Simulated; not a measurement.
# Cs8Pb7Br24 at 2 levels of theory: results, times and hardware

The system is a supercell of composition Cs8Pb7Br24. A run at the HSE06 level (39 atoms, 1×1×1 shifted k mesh) took 43 s, on one NVIDIA H100 GPU and 2 threads of an AMD EPYC 7R13 (Zen 3). Every run below took under five minutes.

Cell: 39 atoms, edges of 11.763 Å, angles of 90°, 41.74 Å³ per atom. Single point with forces, populations and analysis of states, run with an electronic-structure code. Settings: plane waves to 420 eV with PAW; a 1×1×1 shifted k mesh; no spin polarisation; symmetry off. HSE06 took 43 s on one NVIDIA H100 GPU and 2 threads of an AMD EPYC 7R13 (Zen 3). Result: gap 0.74 eV, largest force 0.437 eV/Å.

Starting cell: 39 atoms, edges of 11.763 Å, angles of 90°, 41.74 Å³ per atom. Its atoms' positions may differ from those above. Relaxation of the atoms, computed with an electronic-structure code. Further output: populations and fields on a grid. Settings: plane waves to 420 eV with PAW; a 1×1×1 shifted k mesh; no spin polarisation; symmetry off. PBEsol took 60 s on one NVIDIA H100 GPU and 2 threads of an AMD EPYC 7R13 (Zen 3). Result: gap 0.35 eV.

The HSE06 run was launched with `dft run in.yaml --threads 2 --pin off --max-ram 20900MiB --runs-dir r --events-out ev --progress --plain --backend cuda --devices 0, --max-vram 18GiB`.

Times are wall-clock times, each measured once on a shared host, where other jobs can slow it. Other jobs may have used the GPU too. The times of the program are those of a development build of December 2026. Gaps lie between the cell's highest filled and lowest empty level on the k mesh. The results hold for the settings shown, and need not be converged.
